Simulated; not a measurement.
# CH6N2Se: results and run times by method

CH6N2Se (SMILES CN[NH2+][Se-]) has 10 atoms, and is taken here as neutral and with spin multiplicity 1. A run at the r²SCAN-D4/def2-SVP level (104 basis functions) took 1.8 s, on 2 threads of an Arm Neoverse V2. Every run below took under ten seconds.

Neighbour distances include: N–Se 2.08 Å, N–N 1.41 Å, C–N 1.45 Å, N–H 1.02 Å. Single points, computed with an electronic-structure code. Each one ran with 2 threads of an Arm Neoverse V2.
- r²SCAN-D4 (def2-SVP, 104 functions; no search from other starts): 1.8 s; energy −2552.20076 hartree
- HF (STO-3G, 39 functions): 0.16 s; energy −2521.84071 hartree

No ratio is drawn from the two times, since the runs differ in settings.

The r²SCAN-D4/def2-SVP run was launched with `dft run input.yaml --threads 2 --pin off --max-ram 4350MiB --events-out events.jsonl --progress --plain --runs-dir runs`.

Each time is the wall time of a single run on a host shared with other jobs, which makes it rough. The program was a development build of December 2026, and later builds may differ in speed. Unless noted, its times include a search for a lower state from other starts. Results belong to these settings; their convergence is not shown here.
